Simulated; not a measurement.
C7H10O at 3 levels of theory: results, times and hardware

C7H10O (SMILES C=C(O)CC1C2CC12) has 18 atoms, and is taken here as neutral and with spin multiplicity 1. A run at the CCSD(T)/def2-SVP level (162 basis functions) finished in 1.8 min, on 2 threads of an Intel Xeon Platinum 8259CL (Cascade Lake). Every run below took under five minutes.

Neighbour distances: C–O 1.36 Å, C–C 1.35 to 1.53 Å, O–H 0.97 Å, C–H 1.09 to 1.10 Å. Single points, run with an electronic-structure code. Hardware for each run: 2 threads of an Intel Xeon Platinum 8259CL (Cascade Lake).

Method   Basis                       Energy (hartree)  Correlation energy (hartree)  Wall time  Notes
MP2      def2-TZVPP (388 functions)  −347.17318        −1.39385                      35 s       8 frozen orbitals
CCSD(T)  def2-SVP (162 functions)    −346.64181        −1.24704                      1.8 min    8 frozen orbitals

No cost ratio is given, since the runs differ in settings.

Another geometry was used too. Neighbour distances: C–O 1.36 Å, C–C 1.33 to 1.52 Å, O–H 0.96 Å, C–H 1.07 to 1.09 Å. Single point, computed with an electronic-structure code. Settings: def2-SVP (162 functions); no search from other starts. r²SCAN-D4 took 3.9 s on 2 threads of an Intel Xeon Platinum 8259CL (Cascade Lake). Result: energy −347.42855 hartree, HOMO–LUMO gap 5.73 eV.

The CCSD(T)/def2-SVP run was launched with:
    dft run input.yaml --threads 2 --pin off --max-ram 5220MiB --events-out events.jsonl --progress --plain --runs-dir runs

Times are wall-clock times, each measured once on a host shared with other jobs, which makes it rough. The times of the program are those of a development build of December 2026. Unless noted, its times include a search for a lower state from other starts. Results belong to these settings; their convergence is not shown here.
